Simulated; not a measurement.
What PBE and CCSD(T) cost for HfSiH3OCl3

HfSiH3OCl3 has 9 atoms, and is taken here as neutral and with spin multiplicity 1. A run at the CCSD(T)/def2-QZVPP level (487 basis functions) finished in 2.1 min, on one NVIDIA H100 GPU and 2 threads of an AMD EPYC 7R13 (Zen 3). Every run below took under five minutes.

Neighbour distances: Hf–Cl 2.34 Å, Hf–O 1.90 Å, Si–O 1.68 Å, Si–H 1.49 Å. Single points, computed with an electronic-structure code. Settings: core potential.

Method     Basis                       Energy (hartree)  Dipole (D)  Wall time  Hardware                                                Notes
LDA        def2-TZVPP                  −1789.30292       2.16        1.6 s      8 threads, Intel Xeon Platinum 8488C (Sapphire Rapids)  also forces
PBE-D4     def2-TZVPP                  −1794.82153       2.09        1.9 s      8 threads, Intel Xeon Platinum 8488C (Sapphire Rapids)  also forces
B97M-V     def2-TZVPP                  −1795.15420       1.92        5.3 s      8 threads, Intel Xeon Platinum 8488C (Sapphire Rapids)  also forces
r²SCAN-D4  def2-TZVPP                  −1795.47110       2.11        3.2 s      8 threads, Intel Xeon Platinum 8488C (Sapphire Rapids)  also forces
B3LYP-D4   def2-TZVPP                  −1795.69529       2.10        3.6 s      8 threads, Intel Xeon Platinum 8488C (Sapphire Rapids)  also forces
PBE0-D4    def2-TZVPP                  −1794.92873       2.12        3.8 s      8 threads, Intel Xeon Platinum 8488C (Sapphire Rapids)  also forces
ωB97M-V    def2-TZVPP                  −1795.40424       2.06        8.0 s      8 threads, Intel Xeon Platinum 8488C (Sapphire Rapids)  also forces
PBE-QIDH   def2-TZVPP                  −1794.50284       –           4.3 s      8 threads, Intel Xeon Platinum 8488C (Sapphire Rapids)
MP2        def2-TZVPP                  −1793.23489       –           2.9 s      8 threads, Intel Xeon Platinum 8488C (Sapphire Rapids)
CCSD(T)    def2-TZVPP                  −1793.34581       –           3.7 min    8 threads, Intel Xeon Platinum 8488C (Sapphire Rapids)
CCSD(T)    def2-QZVPP (487 functions)  −1793.53606       –           2.1 min    1 × NVIDIA H100 + 2 threads, AMD EPYC 7R13 (Zen 3)

At the same numerical settings on the same kind of machine, r²SCAN-D4/def2-TZVPP took about 1.7 times as long as PBE-D4/def2-TZVPP, and ωB97M-V/def2-TZVPP about 4.2 times. No ratio to PBE-D4/def2-TZVPP is drawn for some of the others, since the runs differ in hardware or settings.

The CCSD(T)/def2-TZVPP run was launched with:
    dft run input.yaml --threads 8 --pin off --max-ram 18432MiB --backend cpu --events-out ev --progress --plain --runs-dir out

Times are wall-clock times, each measured once on a host shared with other jobs, which makes it rough. Other jobs may have used the GPU too. The program was a development build of December 2026, and later builds may differ in speed. Unless noted, its times include a search for a lower state from other starts. Results belong to these settings; their convergence is not shown here.
